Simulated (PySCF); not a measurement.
# What PW91 and PBE0 cost for C5H11FOSi

C5H11FOSi (SMILES CCC(O[SiH3])=C(C)F) has 19 atoms, and is taken here as neutral and with spin multiplicity 1. A TDDFT calculation at the PBE0/def2-SVPD level (258 basis functions) took 56 s in PySCF, on 1 thread of an Arm Neoverse V1.

Neighbour distances include: Si–O 1.63 Å, C–F 1.37 Å, C–O 1.35 Å, C–C 1.33 to 1.53 Å. TDDFT calculations with polarisability, run with PySCF 2.14.0 (with in-house routines). Settings: def2-SVPD (258 functions); density fitting. Hardware for each run: 1 thread of an Arm Neoverse V1.

| Method | Lowest singlet excitation (eV) | HOMO–LUMO gap (eV) | Wall time | Notes |
| --- | --- | --- | --- | --- |
| PW91 | 4.54 | 4.51 | 37 s | 6 singlets; continuum solvent, dimethylsulfoxide |
| PBE0 | 5.41 | 6.60 | 56 s | 6 singlets and 2 triplets |

No ratio is drawn from the two times, since the runs differ in settings.

Times are wall-clock times, each measured once on a host shared with other jobs, which makes it rough. The results hold for the settings shown, and need not be converged.
